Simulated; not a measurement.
# Timings for AlSiH2O: PBE, CCSD(T) and more

AlSiH2O (SMILES [O]1[AlH][SiH-]1) has 5 atoms, and is taken here with a charge of −1 and with spin multiplicity 1. A run at the CCSD(T)/def2-TZVPPD level (170 basis functions) finished in 19 s, on 2 threads of an Arm Neoverse V2. Every run below took under a minute.

Neighbour distances include: Al–Si 2.42 Å, Si–O 1.72 Å, Al–O 1.76 Å, Si–H 1.57 Å. Single points, computed with an electronic-structure code. Settings: def2-TZVPPD (170 functions). Each one ran with 2 threads of an Arm Neoverse V2.
- PBE-D4: 1.8 s; energy −608.08555 hartree
- r²SCAN-D4: 3.7 s; energy −608.35169 hartree
- B3LYP-D4: 2.7 s; energy −608.49532 hartree
- PBE0-D4: 2.3 s; energy −608.12519 hartree, HOMO–LUMO gap 3.37 eV
- ωB97M-V: 8.5 s; energy −608.38200 hartree
- CCSD(T) (11 frozen orbitals): 19 s; energy −607.42945 hartree, correlation energy −0.49164 hartree

On like hardware and at like settings, r²SCAN-D4 took about 2.1 times as long as PBE-D4, ωB97M-V about 4.9 times and CCSD(T) about 11 times.

The CCSD(T) run was launched with `dft run in.yaml --threads 2 --pin off --events-out ev --progress --plain --max-ram 4352MiB`.

Times are wall-clock times, each measured once on a shared host, where other jobs can slow it. The times of the program are those of a development build of December 2026. Unless noted, its times include a search for a lower state from other starts. The results hold for the settings shown, and need not be converged.
